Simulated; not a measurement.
# ZnBSiH5O at 8 levels of theory: results, times and hardware

ZnBSiH5O (SMILES O[SiH2][BH][ZnH]) has 9 atoms, and is taken here as neutral and with spin multiplicity 1. A run at the CCSD(T)/def2-TZVPP level (238 basis functions) finished in 95 s, on 4 threads of an Arm Neoverse V2. Every run below took under five minutes.

Neighbour distances include: Zn–B 2.08 Å, Si–O 1.66 Å, B–Si 1.99 Å, Zn–H 1.56 Å. Single points, run with an electronic-structure code. Each one ran with 4 threads of an Arm Neoverse V2.

| Method | Basis | Energy (hartree) | Correlation energy (hartree) | HOMO–LUMO gap (eV) | Dipole (D) | Wall time | Notes |
| --- | --- | --- | --- | --- | --- | --- | --- |
| PBE-D4 | def2-TZVPP (238 functions) | −2171.45562 | – | 2.04 | 1.30 | 2.0 s | also forces |
| r²SCAN-D4 | def2-TZVPP (238 functions) | −2171.90228 | – | 2.52 | 1.29 | 3.8 s | also forces |
| PBE0-D4 | def2-TZVPP (238 functions) | −2171.51102 | – | 4.03 | – | 2.4 s |  |
| ωB97M-V | def2-TZVPP (238 functions) | −2171.83410 | – | 8.04 | 1.19 | 9.5 s | also forces |
| ωB97X-V | def2-TZVPP (238 functions) | −2171.75427 | – | 8.44 | – | 7.0 s |  |
| B2PLYP | def2-TZVPP (238 functions) | −2171.51935 | – | – | – | 4.6 s | 16 frozen orbitals |
| MP2 | def2-QZVPP (434 functions) | −2170.32992 | −1.04523 | – | – | 15 s | 16 frozen orbitals |
| CCSD(T) | def2-TZVPP (238 functions) | −2170.22751 | −0.99788 | – | – | 95 s | 16 frozen orbitals |

At the same numerical settings on the same kind of machine, r²SCAN-D4/def2-TZVPP took about 1.9 times as long as PBE-D4/def2-TZVPP, and ωB97M-V/def2-TZVPP about 4.8 times. No ratio to PBE-D4/def2-TZVPP is drawn for the other higher levels, since the runs differ in settings.

The CCSD(T)/def2-TZVPP run was launched with `dft run in.yaml --threads 4 --pin off --events-out ev --progress --plain --max-ram 10444MiB`.

Times are wall-clock times, each measured once on a host shared with other jobs, which makes it rough. The times of the program are those of a development build of December 2026. Unless noted, its times include a search for a lower state from other starts. Results belong to these settings; their convergence is not shown here.
